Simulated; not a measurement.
# Timings for CHLiPSb: HF and r²SCAN

CHLiPSb (SMILES [Li-]1[P]2[CH]=[Sb+]12) has 5 atoms, and is taken here as neutral and with spin multiplicity 1. A run at the r²SCAN-D4/def2-SVP level (72 basis functions) needed 4.5 s, on 1 thread of an Arm Neoverse N1. Every run below took under ten seconds.

Neighbour distances include: Sb–P 2.90 Å, C–Sb 2.06 Å, Li–Sb 2.74 Å, C–P 1.67 Å. Single points, run with an electronic-structure code. Each run used 1 thread of an Arm Neoverse N1.
- r²SCAN-D4 (def2-SVP, 72 functions; no search from other starts; core potential): 4.5 s; energy −627.69228 hartree
- HF (STO-3G, 47 functions): 0.99 s; energy −6633.57848 hartree

No ratio is drawn from the two times, since the runs differ in settings.

The r²SCAN-D4/def2-SVP run was launched with `dft run input.yaml --threads 1 --pin off --max-ram 2610MiB --events-out events.jsonl --progress --plain --runs-dir runs`.

Times are wall-clock times, each measured once on a host shared with other jobs, which makes it rough. The times of the program are those of a development build of December 2026. Unless noted, its times include a search for a lower state from other starts. Results belong to these settings; their convergence is not shown here.
